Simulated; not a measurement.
# CH4BCl3O: results and run times by method

CH4BCl3O (SMILES C[OH+][B-](Cl)(Cl)Cl) has 10 atoms, and is taken here as neutral and with spin multiplicity 1. A run at the CCSD(T)/def2-TZVPP level (275 basis functions) took 2.7 min, on 4 threads of an Intel Xeon Platinum 8488C (Sapphire Rapids).

Neighbour distances include: B–Cl 1.80 to 1.82 Å, C–O 1.45 Å, B–O 1.61 Å, O–H 0.97 Å. Single points, run with an electronic-structure code. Each one ran with 4 threads of an Intel Xeon Platinum 8488C (Sapphire Rapids).

| Method | Basis | Energy (hartree) | Correlation energy (hartree) | HOMO–LUMO gap (eV) | Dipole (D) | Wall time | Notes |
| --- | --- | --- | --- | --- | --- | --- | --- |
| BLYP-D4 | def2-TZVPP (275 functions) | −1521.36680 | – | 5.45 | – | 1.9 s |  |
| revPBE-D4 | def2-TZVPP (275 functions) | −1521.13726 | – | 5.68 | – | 1.9 s |  |
| B97M-V | def2-TZVPP (275 functions) | −1521.04438 | – | 6.35 | – | 6.5 s |  |
| r²SCAN-D4 | def2-TZVPP (275 functions) | −1521.24662 | – | 6.53 | 5.72 | 3.9 s | also forces |
| BHLYP-D4 | def2-TZVPP (275 functions) | −1521.34669 | – | 9.93 | – | 3.4 s |  |
| HSE06-D4 | def2-TZVPP (275 functions) | −1520.77235 | – | 7.18 | – | 3.6 s |  |
| PBE0-D4 | def2-TZVPP (275 functions) | −1520.80366 | – | 7.96 | – | 3.4 s |  |
| PBE-QIDH | def2-TZVPP (275 functions) | −1520.53117 | – | – | – | 5.5 s | 18 frozen orbitals |
| MP2 | def2-QZVPP (501 functions) | −1519.70159 | −1.20108 | – | – | 21 s | 18 frozen orbitals |
| RPA@PBE | def2-TZVPP (275 functions) | −1520.16867 | −1.77964 | – | – | 5.0 s | 18 frozen orbitals |
| CCSD(T) | def2-TZVPP (275 functions) | −1519.66762 | −1.21130 | – | – | 2.7 min | 18 frozen orbitals |

With matching settings and hardware, PBE-QIDH/def2-TZVPP took about 2.9 times as long as BLYP-D4/def2-TZVPP, RPA@PBE/def2-TZVPP about 2.6 times and CCSD(T)/def2-TZVPP about 86 times. No ratio to BLYP-D4/def2-TZVPP is drawn for r²SCAN-D4/def2-TZVPP or MP2/def2-QZVPP, since the runs differ in settings.

The CCSD(T)/def2-TZVPP run was launched with `dft run in.yaml --threads 4 --pin off --events-out ev --progress --plain --max-ram 10444MiB`.

Each time is the wall time of a single run on a host shared with other jobs, which makes it rough. The times of the program are those of a development build of December 2026. Unless noted, its times include a search for a lower state from other starts. Results belong to these settings; their convergence is not shown here.
